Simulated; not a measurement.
# C2H7BS2: results and run times by method

C2H7BS2 has 12 atoms, and is taken here with a charge of +1 and with spin multiplicity 2. A run at the HSE06/6-31G level (67 basis functions) took 2.0 s, on 4 threads of an Arm Neoverse V1. Every run below took under ten seconds.

Neighbour distances include: S–S 2.04 Å, C–S 1.80 Å, B–S 1.92 to 1.98 Å, B–C 1.58 Å. Single points, run with an electronic-structure code. Settings: 6-31G (67 functions); unrestricted. Hardware for each run: 4 threads of an Arm Neoverse V1.

| Method | Energy (hartree) | Wall time | Notes |
| --- | --- | --- | --- |
| LDA | −897.41343 | 1.0 s | also forces |
| HSE06 | −900.77443 | 2.0 s |  |

No ratio is drawn from the two times, since the runs differ in settings.

The HSE06 run was launched with `dft run in.yaml --threads 4 --pin off --events-out ev --progress --plain --max-ram 10444MiB`.

Each time is the wall time of a single run on a host shared with other jobs, which makes it rough. The times of the program are those of a development build of December 2026. Unless noted, its times include a search for a lower state from other starts. The results hold for the settings shown, and need not be converged.
